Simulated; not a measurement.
Timings for Ba2S2: PBE, RPA@PBE and more

Ba2S2 has 4 atoms, and is taken here as neutral and with spin multiplicity 3, which need not be its ground state. A run at the RPA@PBE/def2-TZVP level (154 basis functions) finished in 7.0 s, on 4 threads of an Arm Neoverse V1, building on an earlier run. Every run below took under five minutes.

Neighbour distances: Ba–Ba 4.08 Å, Ba–S 2.87 Å. Single points, run with an electronic-structure code. Settings: def2-TZVP (154 functions); unrestricted; no search from other starts; core potential; started from an earlier run. Each one ran with 4 threads of an Arm Neoverse V1.

Method     Energy (hartree)  Correlation energy (hartree)  Wall time  Notes
PBE-D4     −847.22462        –                             4.6 s
B97M-V     −847.33181        –                             18 s
r²SCAN-D4  −847.48882        –                             10 s
BHLYP-D4   −847.35966        –                             15 s
PBE0-D4    −847.23893        –                             6.5 s
ωB97M-V    −847.31218        –                             65 s
PBE-QIDH   −846.90634        –                             13 s       10 frozen orbitals
RPA@PBE    −846.50114        −1.11161                      7.0 s      10 frozen orbitals

No ratio to PBE-D4 is drawn for the higher levels, because of a start from an earlier run.

The RPA@PBE run was launched with:
    dft run in.yaml --threads 4 --pin off --events-out ev --progress --plain --max-ram 3916MiB

Each time is the wall time of a single run on a host shared with other jobs, which makes it rough. The times of the program are those of a development build of December 2026. The results hold for the settings shown, and need not be converged.
